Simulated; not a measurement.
# C3H7ClOSi: results and run times by method

C3H7ClOSi (SMILES CC(C)O[Si]Cl) has 13 atoms, and is taken here as neutral and with spin multiplicity 1. A run at the CCSD(T)/def2-TZVPP level (306 basis functions) finished in 17 min, on 4 threads of an Arm Neoverse V2.

Neighbour distances include: Si–Cl 2.12 Å, Si–O 1.62 Å, C–O 1.43 Å, C–C 1.51 Å. Single points, run with an electronic-structure code. Hardware for each run: 4 threads of an Arm Neoverse V2.

| Method | Basis | Energy (hartree) | Correlation energy (hartree) | HOMO–LUMO gap (eV) | Dipole (D) | Wall time | Notes |
| --- | --- | --- | --- | --- | --- | --- | --- |
| BLYP-D4 | def2-TZVPP (306 functions) | −943.56656 | – | 3.66 | – | 2.9 s |  |
| revPBE-D4 | def2-TZVPP (306 functions) | −943.44732 | – | 3.66 | – | 2.9 s |  |
| B97M-V | def2-TZVPP (306 functions) | −943.41156 | – | 4.07 | – | 14 s |  |
| r²SCAN-D4 | def2-TZVPP (306 functions) | −943.45535 | – | 3.93 | 2.17 | 7.0 s | also forces |
| HSE06-D4 | def2-TZVPP (306 functions) | −943.10541 | – | 4.76 | – | 4.8 s |  |
| PBE0-D4 | def2-TZVPP (306 functions) | −943.13091 | – | 5.54 | – | 4.7 s |  |
| ωB97X-V | def2-TZVPP (306 functions) | −943.44842 | – | 9.87 | – | 11 s |  |
| PBE-QIDH | def2-TZVPP (306 functions) | −942.92522 | – | – | – | 9.5 s | 14 frozen orbitals |
| MP2 | def2-QZVPP (578 functions) | −942.30550 | −1.12690 | – | – | 39 s | 14 frozen orbitals |
| RPA@PBE | def2-TZVPP (306 functions) | −942.80574 | −1.72814 | – | – | 8.5 s | 14 frozen orbitals |
| CCSD(T) | def2-TZVPP (306 functions) | −942.29865 | −1.15080 | – | – | 17 min | 14 frozen orbitals |

With matching settings and hardware, PBE-QIDH/def2-TZVPP took about 3.3 times as long as BLYP-D4/def2-TZVPP, RPA@PBE/def2-TZVPP about 2.9 times and CCSD(T)/def2-TZVPP about 350 times. No ratio to BLYP-D4/def2-TZVPP is drawn for r²SCAN-D4/def2-TZVPP or MP2/def2-QZVPP, since the runs differ in settings.

The CCSD(T)/def2-TZVPP run was launched with `dft run in.yaml --threads 4 --pin off --events-out ev --progress --plain --max-ram 11315MiB`.

Times are wall-clock times, each measured once on a host shared with other jobs, which makes it rough. The program was a development build of December 2026, and later builds may differ in speed. Unless noted, its times include a search for a lower state from other starts. Results belong to these settings; their convergence is not shown here.
